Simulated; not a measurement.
# Timings for SiSO: r²SCAN, CCSD(T) and more

SiSO (SMILES O=[Si][S-]) has 3 atoms, and is taken here with a charge of −1 and with spin multiplicity 2. A run at the CCSD(T)/def2-SVPD level (74 basis functions) needed 26 s, on 1 thread of an AMD EPYC (Zen 3). Every run below took under a minute.

Neighbour distances: Si–S 2.05 Å, Si–O 1.58 Å. Single points, computed with an electronic-structure code. Settings: unrestricted. Hardware for each run: 1 thread of an AMD EPYC (Zen 3).

| Method | Basis | Energy (hartree) | Correlation energy (hartree) | Wall time | Notes |
| --- | --- | --- | --- | --- | --- |
| PBE0 | def2-TZVPD (129 functions) | −762.72204 | – | 17 s | also forces |
| MP2 | def2-TZVPPD (139 functions) | −761.97739 | −0.52063 | 11 s | 11 frozen orbitals |
| CCSD(T) | def2-SVPD (74 functions) | −761.58885 | −0.45864 | 26 s | 11 frozen orbitals |

No ratio to PBE0/def2-TZVPD is drawn for MP2/def2-TZVPPD or CCSD(T)/def2-SVPD, since the runs differ in settings.

Another geometry was used too. Neighbour distances: Si–S 2.06 Å, Si–O 1.53 Å. Single point, computed with an electronic-structure code. Settings: def2-SVPD (74 functions); unrestricted; no search from other starts. r²SCAN-D4 took 8.4 s on 1 thread of an AMD EPYC (Zen 3). Result: energy −762.65543 hartree.

A busy host probably lengthened the run of r²SCAN-D4.

The CCSD(T)/def2-SVPD run was launched with `dft run input.yaml --threads 1 --pin off --max-ram 2610MiB --events-out events.jsonl --progress --plain --runs-dir runs`.

Times are wall-clock times, each measured once on a shared host, where other jobs can slow it. The program was a development build of December 2026, and later builds may differ in speed. Unless noted, its times include a search for a lower state from other starts. The results hold for the settings shown, and need not be converged.
